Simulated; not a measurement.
# C3H7BO: results and run times by method

C3H7BO (SMILES B1CCCO1) has 12 atoms, and is taken here as neutral and with spin multiplicity 3, which need not be its ground state. A run at the PBE0/def2-TZVPD level (251 basis functions) needed 56 s, on 2 threads of an Intel Xeon at 2.5 GHz (Skylake/Cascade Lake). Every run below took under a minute.

Neighbour distances include: C–O 1.44 Å, B–O 1.35 Å, C–C 1.54 to 1.55 Å, B–C 1.58 Å. Single point, run with an electronic-structure code. Settings: def2-TZVPD (251 functions); unrestricted. PBE0 took 56 s on 2 threads of an Intel Xeon at 2.5 GHz (Skylake/Cascade Lake). Result: energy −218.24118 hartree.

Another geometry was used too. Neighbour distances include: C–O 1.42 Å, B–O 1.33 Å, C–C 1.54 Å, B–C 1.60 Å. Single point, run with an electronic-structure code. Settings: def2-SVP (105 functions); unrestricted; no search from other starts. r²SCAN-D4 took 3.9 s on 2 threads of an Intel Xeon at 2.7 GHz. Result: energy −218.12829 hartree.

The PBE0/def2-TZVPD run was launched with `dft run input.yaml --threads 2 --pin off --max-ram 4350MiB --events-out events.jsonl --progress --plain --runs-dir runs`.

Each time is the wall time of a single run on a shared host, where other jobs can slow it. The program was a development build of December 2026, and later builds may differ in speed. Unless noted, its times include a search for a lower state from other starts. The results hold for the settings shown, and need not be converged.
